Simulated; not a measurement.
# What LDA and r²SCAN cost for Cu16C

The system is a supercell of composition Cu16C. A run at the r²SCAN level (17 atoms, 4×4×4 k mesh) took 21 s, on one NVIDIA H100 GPU and 2 threads of an AMD EPYC 7R13 (Zen 3).

Cell: 17 atoms, edges of 6.288 Å, angles of 109.5°, 11.26 Å³ per atom. Single points with forces, computed with an electronic-structure code. Settings: a 4×4×4 k mesh; no spin polarisation. Each run used one NVIDIA H100 GPU and 2 threads of an AMD EPYC 7R13 (Zen 3).

| Method | Basis | Gap (eV) | Largest force (eV/Å) | Wall time |
| --- | --- | --- | --- | --- |
| LDA | PAW (an earlier set), 420 eV | none | 0.091 | 5.4 s |
| PBEsol | PAW (an earlier set), 420 eV | none | 0.057 | 5.8 s |
| r²SCAN | PAW (an earlier set), 500 eV | none | 0.006 | 21 s |

No ratio to LDA is drawn for r²SCAN, since the runs differ in settings.

Times are wall-clock times, each measured once on a shared host, where other jobs can slow it. Other jobs may have used the GPU too. The times of the program are those of a development build of December 2026. Results belong to these settings; their convergence is not shown here.
